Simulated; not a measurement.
How long does CCSD(T) take for C6H18HfN2O2?

C6H18HfN2O2 (SMILES CC(C)[NH][Hf]([OH])([OH])[NH]C(C)C) has 29 atoms, and is taken here as neutral and with spin multiplicity 1. A run at the CCSD(T)/def2-TZVPP level (618 basis functions) needed 1.8 min, on one NVIDIA H100 GPU and 11 threads of an AMD EPYC 7R13 (Zen 3).

Neighbour distances include: Hf–O 1.94 to 1.95 Å, Hf–N 2.05 Å, C–N 1.45 Å, C–C 1.52 Å. Single points, computed with an electronic-structure code. Settings: core potential. Each one ran with one NVIDIA H100 GPU and 11 threads of an AMD EPYC 7R13 (Zen 3).

Method      Basis                        Energy (hartree)  Correlation energy (hartree)  HOMO–LUMO gap (eV)  Dipole (D)  Wall time  Notes
LDA         def2-TZVPP (618 functions)   −543.53564        –                             4.12                –           3.8 s
BLYP-D4     def2-TZVPP (618 functions)   −547.69945        –                             4.03                –           3.3 s
B97M-V      def2-TZVPP (618 functions)   −547.83139        –                             4.53                –           8.0 s
r²SCAN-D4   def2-TZVPP (618 functions)   −547.62599        –                             4.88                0.91        6.0 s      also forces
HSE06-D4    def2-TZVPP (618 functions)   −547.27033        –                             5.40                –           6.5 s
PBE0-D4     def2-TZVPP (618 functions)   −547.30081        –                             6.14                –           8.5 s
r²SCANh-D4  def2-TZVPP (618 functions)   −547.58445        –                             5.60                –           5.5 s
PBE-QIDH    def2-TZVPP (618 functions)   −547.14136        –                             –                   –           7.5 s      10 frozen orbitals
MP2         def2-QZVPP (1191 functions)  −546.72409        −2.48525                      –                   –           10 s       10 frozen orbitals
RPA@PBE     def2-TZVPP (618 functions)   −547.74800        −3.66658                      –                   –           9.5 s      10 frozen orbitals
CCSD(T)     def2-TZVPP (618 functions)   −546.68241        −2.46770                      –                   –           1.8 min    10 frozen orbitals

No ratio to LDA/def2-TZVPP is drawn for the higher levels, because of different settings or a GPU on a shared host.

The CCSD(T)/def2-TZVPP run was launched with:
    dft run in.yaml --threads 11 --pin off --events-out ev --progress --plain --max-ram 174080MiB --backend cuda --devices 0, --max-vram 75GiB

Each time is the wall time of a single run on a host shared with other jobs, which makes it rough. The program was a development build of December 2026, and later builds may differ in speed. Unless noted, its times include a search for a lower state from other starts. Results belong to these settings; their convergence is not shown here.
